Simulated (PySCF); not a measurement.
# C4H12Hf2O2 at 4 levels of theory: results, times and hardware

C4H12Hf2O2 has 20 atoms, and is taken here as neutral and with spin multiplicity 1. A run at the B3LYP level (208 basis functions) needed 20 s in PySCF, on 4 threads of an Arm Neoverse V1, building on an earlier run. Every run below took under a minute.

Neighbour distances: Hf–Hf 2.97 Å, Hf–O 1.97 Å, Hf–C 2.24 Å, C–H 1.10 to 1.11 Å. Single points with forces, run with PySCF 2.14.0. Settings: Hf def2-SVP with ECP60, O def2-SVP, C def2-SVP, H def2-SVP (208 functions); density fitting; started from an earlier run. Each one ran with 4 threads of an Arm Neoverse V1.

| Method | Energy (hartree) | HOMO–LUMO gap (eV) | Dipole (D) | Wall time |
| --- | --- | --- | --- | --- |
| BLYP | −405.94517 | 3.71 | 0.03 | 20 s |
| revPBE | −406.12348 | 3.90 | 0.03 | 20 s |
| B3LYP | −406.15791 | 5.45 | 0.02 | 20 s |
| CAM-B3LYP | −405.87460 | 8.29 | 0.02 | 26 s |

No ratio to BLYP is drawn for B3LYP or CAM-B3LYP, because of a start from an earlier run.

The B3LYP run was launched with `OMP_NUM_THREADS=4 python run.py`.

Each time is the wall time of a single run on a shared host, where other jobs can slow it. Results belong to these settings; their convergence is not shown here.
